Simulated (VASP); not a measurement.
# Pb8BrF15: results and run times by method

The system is a supercell of composition Pb8BrF15. A run at the r²SCAN level (24 atoms, 3×3×3 k mesh) needed 4.9 min in VASP, on one NVIDIA H100 GPU and 4 MPI ranks on an AMD EPYC 7R13 (Zen 3).

Cell: 24 atoms, edges of 8.570, 9.980 and 7.513 Å, angles of 56.6°, 76.4° and 47°, 15.91 Å³ per atom. Single points with forces and stress, run with VASP 6.6.1. Settings: a 3×3×3 k mesh; no spin polarisation.
- PBE (plane waves to 520 eV with PAW (Br, F, Pb_d)): 12 min with 1 MPI rank on an Intel Xeon; gap 3.81 eV, pressure 7.8 GPa, largest force 0.033 eV/Å
- r²SCAN (plane waves to 580 eV with PAW (Br, F, Pb_d); also field gradients): 4.9 min on one NVIDIA H100 GPU and 4 MPI ranks on an AMD EPYC 7R13 (Zen 3); gap 4.23 eV, pressure 4.7 GPa, largest force 0.095 eV/Å

No ratio is drawn from the two times, since the runs differ in hardware and settings. The time of r²SCAN includes a first step with PBE, which took 1.8 min. A busy host probably lengthened the run of r²SCAN.

Each step of the r²SCAN run was launched with `mpirun -np 4 vasp_std > vasp.out`.

Each time is the wall time of a single run on a host shared with other jobs, which makes it rough. Other jobs may have used the GPU too. Gaps lie between the cell's highest filled and lowest empty level on the k mesh. Results belong to these settings; their convergence is not shown here.
